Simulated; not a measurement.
# How long does HSE06 take for CaB15N16?

The system is a supercell of composition CaB15N16 with a charge of +1 per cell. A run at the HSE06 level (32 atoms, 1×1×1 shifted k mesh) took 25 s, on 8 threads of an Arm Neoverse V1, building on an earlier run. Every run below took under a minute.

Cell: 32 atoms, edges of 6.277 Å, angles of 109.5°, 5.95 Å³ per atom. Single points with forces, run with an electronic-structure code. Settings: a 1×1×1 shifted k mesh; spin-polarised; total moment held. Hardware for each run: 8 threads of an Arm Neoverse V1.

| Method | Basis | Gap (eV) | Largest force (eV/Å) | Net moment (μB) | Wall time | Notes |
| --- | --- | --- | --- | --- | --- | --- |
| PBE | PAW (an earlier set), 550 eV | 0.37 | 0.013 | 2.00 | 3.7 s |  |
| r²SCAN | PAW (an earlier set), 500 eV | 0.61 | 0.138 | 2.00 | 6.3 s |  |
| HSE06 | PAW (an earlier set), 420 eV | 1.37 | 0.194 | 2.00 | 25 s | started from an earlier run; also populations, field gradients and analysis of states |

No ratio to PBE is drawn for r²SCAN or HSE06, since the runs differ in settings. At one k point in this cell, the results of HSE06 may be off.

The HSE06 run was launched with `dft run input.yaml --threads 8 --pin off --max-ram 19783MiB --backend cpu --events-out ev --progress --plain --runs-dir out`.

Each time is the wall time of a single run on a shared host, where other jobs can slow it. The program was a development build of December 2026, and later builds may differ in speed. With spin, its times can include a search for a lower state. Gaps lie between the cell's highest filled and lowest empty level on the k mesh. The 1×1×1 mesh is coarse, and a denser one would cost more. Results belong to these settings; their convergence is not shown here.
